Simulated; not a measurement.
# The cost of calculations on BSiH4Se

BSiH4Se has 7 atoms, and is taken here with a charge of +1 and with spin multiplicity 1. A run at the r²SCAN-D4/def2-SVP level (84 basis functions) finished in 1.1 s, on 1 thread of an Intel Xeon 6975P-C (Granite Rapids). Every run below took under ten seconds.

Neighbour distances include: Si–Se 2.10 Å, B–Se 2.43 Å, B–Si 2.36 Å, Si–H 1.46 Å. Single points, computed with an electronic-structure code. Each run used 1 thread of an Intel Xeon 6975P-C (Granite Rapids).
- r²SCAN-D4 (def2-SVP, 84 functions; no search from other starts): 1.1 s; energy −2717.50168 hartree
- HF (STO-3G, 36 functions): 0.16 s; energy −2685.56978 hartree

No cost ratio is given, since the runs differ in settings.

The r²SCAN-D4/def2-SVP run was launched with `dft run input.yaml --threads 1 --pin off --max-ram 2610MiB --events-out events.jsonl --progress --plain --runs-dir runs`.

Each time is the wall time of a single run on a shared host, where other jobs can slow it. The program was a development build of December 2026, and later builds may differ in speed. Unless noted, its times include a search for a lower state from other starts. The results hold for the settings shown, and need not be converged.
